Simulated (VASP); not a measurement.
# MgBi2TeO6: results and run times by method

The system is a crystal of composition MgBi2TeO6. A relaxation of cell and atoms at the r²SCAN level (10 atoms, 7×7×7 k mesh) needed 65 min in VASP, with 1 MPI rank on an AMD EPYC (Zen 5).

Starting cell: 10 atoms, space group Fm-3m, edges of 5.631 Å, angles of 60°, 12.63 Å³ per atom. Relaxation of cell and atoms, run with VASP 6.6.1. Settings: plane waves to 600 eV with PAW (Bi_d, Mg, O, Te); a 7×7×7 k mesh; no spin polarisation. r²SCAN took 65 min with 1 MPI rank on an AMD EPYC (Zen 5). Result: relaxed volume 12.89 Å³/atom, no gap.

The time of r²SCAN includes a first step with PBE, which took 1.8 min.

Another cell: 10 atoms, space group Fm-3m, edges of 5.647 Å, angles of 60°, 12.73 Å³ per atom. Single point with forces and stress, computed with VASP 6.6.1. Settings: plane waves to 600 eV with PAW (Bi_d, Mg, O, Te); a 7×7×7 k mesh; no spin polarisation. PBE took 2.0 min with 1 MPI rank on an AMD EPYC (Zen 5). Result: no gap, pressure 8.8 GPa, largest force 1.224 eV/Å.

The forces show that the atoms are well away from equilibrium.

Each step of the r²SCAN run was launched with `mpirun -np 1 vasp_std > vasp.out`.

Each time is the wall time of a single run on a shared host, where other jobs can slow it. The results hold for the settings shown, and need not be converged.
